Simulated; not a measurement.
# Timings for SiO: PBE, CCSDT(Q) and more

SiO has 2 atoms, and is taken here with a charge of +1 and with spin multiplicity 6, which need not be its ground state. A run at the CCSDT(Q)/cc-pVTZ level (64 basis functions) needed 29 s, on 1 thread of an Intel Xeon 6975P-C (Granite Rapids). Every run below took under a minute.

Neighbour distances: Si–O 1.71 Å. Single points, run with an electronic-structure code.

| Method | Basis | Energy (hartree) | Correlation energy (hartree) | Wall time | Hardware | Notes |
| --- | --- | --- | --- | --- | --- | --- |
| PBE | cc-pVTZ (64 functions) | −363.78060 | – | 0.48 s | 1 thread, Intel Xeon 6975P-C (Granite Rapids) | unrestricted |
| r²SCAN | cc-pVTZ (64 functions) | −363.96398 | – | 1.2 s | 1 thread, Intel Xeon 6975P-C (Granite Rapids) | unrestricted; also forces |
| HF | cc-pVTZ (64 functions) | −363.26594 | – | 0.54 s | 1 thread, Intel Xeon 6975P-C (Granite Rapids) | unrestricted |
| B3LYP | cc-pVTZ (64 functions) | −364.02307 | – | 0.54 s | 1 thread, Intel Xeon 6975P-C (Granite Rapids) | unrestricted |
| CAM-B3LYP | cc-pVTZ (64 functions) | −363.98749 | – | 0.63 s | 1 thread, Intel Xeon 6975P-C (Granite Rapids) | unrestricted |
| r²SCAN0 | cc-pVTZ (64 functions) | −363.95910 | – | 0.99 s | 1 thread, Intel Xeon 6975P-C (Granite Rapids) | unrestricted |
| B2PLYP | cc-pVTZ (64 functions) | −363.84991 | – | 0.81 s | 1 thread, Intel Xeon 6975P-C (Granite Rapids) | 6 frozen orbitals; unrestricted |
| MP2 | 6-31G* (34 functions) | −363.32024 | −0.11102 | 0.12 s | 1 thread, Intel Xeon 6975P-C (Granite Rapids) | 6 frozen orbitals; unrestricted |
| RPA@PBE | cc-pVTZ (64 functions) | −363.59127 | −0.34535 | 0.60 s | 1 thread, Intel Xeon 6975P-C (Granite Rapids) | 6 frozen orbitals; unrestricted |
| CCSD(T) | cc-pVTZ (64 functions) | −363.45652 | −0.19057 | 1.4 s | 1 thread, Intel Xeon 6975P-C (Granite Rapids) | 6 frozen orbitals; unrestricted |
| CCSD(T) | def2-QZVPP (127 functions) | −363.48299 | −0.20461 | 8.5 s | 1 × NVIDIA H100 + 2 threads, AMD EPYC 7R13 (Zen 3) | 6 frozen orbitals; unrestricted |
| CCSDT | 6-31++G** (42 functions) | −363.34837 | −0.14336 | 2.5 s | 1 thread, Intel Xeon 6975P-C (Granite Rapids) | 6 frozen orbitals; restricted open-shell; no search from other starts |
| CCSDT(Q) | cc-pVTZ (64 functions) | −363.45732 | −0.19137 | 29 s | 1 thread, Intel Xeon 6975P-C (Granite Rapids) | 6 frozen orbitals; unrestricted |
| CCSDTQ | 6-31G (22 functions) | −363.23734 | −0.06641 | 12 s | 1 thread, Intel Xeon 6975P-C (Granite Rapids) | 6 frozen orbitals; unrestricted |
| full CI | 6-31G (22 functions) | −363.23727 | – | 3.9 s | 1 thread, Intel Xeon 6975P-C (Granite Rapids) | 6 frozen orbitals; restricted open-shell |

No ratio to PBE/cc-pVTZ is drawn for the higher levels, because of different hardware or settings or searches for a lower state. CCSDT(Q)/cc-pVTZ lies 0.80 millihartree below CCSD(T)/cc-pVTZ.

The CCSDT(Q)/cc-pVTZ run was launched with `dft run in.yaml --threads 1 --pin off --events-out ev --progress --plain --max-ram 2393MiB`.

Each time is the wall time of a single run on a shared host, where other jobs can slow it. Other jobs may have used the GPU too. The program was a development build of December 2026, and later builds may differ in speed. Unless noted, its times include a search for a lower state from other starts. Results belong to these settings; their convergence is not shown here.
